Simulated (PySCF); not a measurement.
# What BLYP and B3LYP cost for CeH4S4

CeH4S4 has 9 atoms, and is taken here as neutral and with spin multiplicity 1. A run at the B3LYP level (122 basis functions) needed 27 s in PySCF, on 2 threads of an Intel Xeon at 2.5 GHz (Skylake/Cascade Lake), building on an earlier run. Every run below took under a minute.

Neighbour distances: Ce–S 2.61 Å, S–H 1.37 Å. Single points with forces, computed with PySCF 2.14.0. Settings: Ce lcecp-2-SVP with ECP46, S def2-SVP, H def2-SVP (122 functions); density fitting; started from an earlier run. Hardware for each run: 2 threads of an Intel Xeon at 2.5 GHz (Skylake/Cascade Lake).
- BLYP: 31 s; energy −1633.37066 hartree, HOMO–LUMO gap 3.38 eV
- TPSS: 50 s; energy −1633.53580 hartree, HOMO–LUMO gap 3.55 eV
- HF: 14 s; energy −1630.18069 hartree, HOMO–LUMO gap 10.92 eV
- B3LYP: 27 s; energy −1633.50123 hartree, HOMO–LUMO gap 4.81 eV

No ratio to BLYP is drawn for TPSS or B3LYP, because of a start from an earlier run.

The B3LYP run was launched with `OMP_NUM_THREADS=2 python run.py`.

Times are wall-clock times, each measured once on a shared host, where other jobs can slow it. Results belong to these settings; their convergence is not shown here.
